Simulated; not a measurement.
# The cost of calculations on CH4BClSi

CH4BClSi has 8 atoms, and is taken here as neutral and with spin multiplicity 1. A run at the CCSD(T)/def2-TZVPP level (202 basis functions) took 38 s, on 2 threads of an AMD EPYC 9B14. Every run below took under a minute.

Neighbour distances include: C–Cl 1.71 Å, B–Si 1.89 Å, B–C 1.47 Å, Si–H 1.49 Å. Single points, computed with an electronic-structure code. Each run used 2 threads of an AMD EPYC 9B14.

| Method | Basis | Energy (hartree) | Correlation energy (hartree) | HOMO–LUMO gap (eV) | Dipole (D) | Wall time | Notes |
| --- | --- | --- | --- | --- | --- | --- | --- |
| LDA | def2-TZVPP (202 functions) | −811.71169 | – | 2.08 | – | 1.1 s |  |
| BLYP-D4 | def2-TZVPP (202 functions) | −815.00297 | – | 2.08 | – | 1.8 s |  |
| B97M-V | def2-TZVPP (202 functions) | −814.84257 | – | 2.32 | – | 6.0 s |  |
| r²SCAN-D4 | def2-TZVPP (202 functions) | −814.92322 | – | 2.33 | 2.31 | 3.5 s | also forces |
| HSE06-D4 | def2-TZVPP (202 functions) | −814.64665 | – | 2.86 | – | 2.5 s |  |
| PBE0-D4 | def2-TZVPP (202 functions) | −814.66515 | – | 3.60 | – | 2.4 s |  |
| r²SCAN0-D4 | def2-TZVPP (202 functions) | −814.90536 | – | 3.75 | – | 3.8 s |  |
| B2PLYP | def2-TZVPP (202 functions) | −814.70435 | – | – | – | 3.8 s | 12 frozen orbitals |
| MP2 | def2-QZVPP (374 functions) | −813.91401 | −0.62949 | – | – | 15 s | 12 frozen orbitals |
| RPA@PBE | def2-TZVPP (202 functions) | −814.22721 | −1.01826 | – | – | 4.3 s | 12 frozen orbitals |
| CCSD(T) | def2-TZVPP (202 functions) | −813.92256 | −0.66237 | – | – | 38 s | 12 frozen orbitals |

With matching settings and hardware, B2PLYP/def2-TZVPP took about 3.5 times as long as LDA/def2-TZVPP, RPA@PBE/def2-TZVPP about 3.9 times and CCSD(T)/def2-TZVPP about 34 times. No ratio to LDA/def2-TZVPP is drawn for r²SCAN-D4/def2-TZVPP or MP2/def2-QZVPP, since the runs differ in settings.

The CCSD(T)/def2-TZVPP run was launched with `dft run in.yaml --threads 2 --pin off --events-out ev --progress --plain --max-ram 4352MiB`.

Each time is the wall time of a single run on a host shared with other jobs, which makes it rough. The times of the program are those of a development build of December 2026. Unless noted, its times include a search for a lower state from other starts. Results belong to these settings; their convergence is not shown here.
